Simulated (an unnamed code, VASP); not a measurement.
Timings for GaSi15C16H: PBE, HSE06 and more

The system is a supercell of composition GaSi15C16H. A run at the HSE06 level (33 atoms, 1×1×1 shifted k mesh) needed 3.4 min in VASP, with 1 MPI rank on an Intel Xeon.

Cell: 33 atoms, edges of 6.188, 6.188 and 10.129 Å, angles of 90°, 90° and 120°, 10.18 Å³ per atom. Single points with forces and stress, computed with VASP 6.6.1. Settings: a 1×1×1 shifted k mesh; no spin polarisation.

Method  Basis                         Gap (eV)  Pressure (GPa)  Largest force (eV/Å)  Wall time  Hardware                                                 Notes
PBE     PAW (C, Ga_d, H, Si), 520 eV  3.73      2.6             0.312                 5.8 min    1 MPI rank, Intel Xeon Platinum 8481C (Sapphire Rapids)
r²SCAN  PAW (C, Ga_d, H, Si), 580 eV  4.28      −1.2            0.282                 3.2 min    1 MPI rank, Intel Xeon                                   symmetry off; also fields on a grid
HSE06   PAW (C, Ga_d, H, Si), 520 eV  4.98      −2.9            0.112                 3.4 min    1 MPI rank, Intel Xeon                                   PRECFOCK = Fast; symmetry off

No ratio to PBE is drawn for r²SCAN or HSE06, since the runs differ in hardware and settings. The gap is 1.25 eV wider with HSE06 than with PBE. The times of r²SCAN and HSE06 include a first step with PBE, which took 55 s and 55 s.

Another structure of this composition: 33 atoms, edges of 7.586 Å, angles of 109.5°, 10.18 Å³ per atom. Single points with forces, computed with the unnamed code. Settings: a 1×1×1 shifted k mesh; no spin polarisation. Hardware for each run: one NVIDIA H100 GPU and 2 threads of an AMD EPYC 7R13 (Zen 3).

Method  Basis                         Gap (eV)  Largest force (eV/Å)
PBE     PAW (an earlier set), 550 eV  3.22      0.029
r²SCAN  PAW (an earlier set), 500 eV  3.65      0.415

Each step of the HSE06 run was launched with:
    mpirun -np 1 vasp_std > vasp.out

Times are wall-clock times, each measured once on a shared host, where other jobs can slow it. Gaps lie between the cell's highest filled and lowest empty level on the k mesh. The 1×1×1 mesh is coarse, and a denser one would cost more. The results hold for the settings shown, and need not be converged.
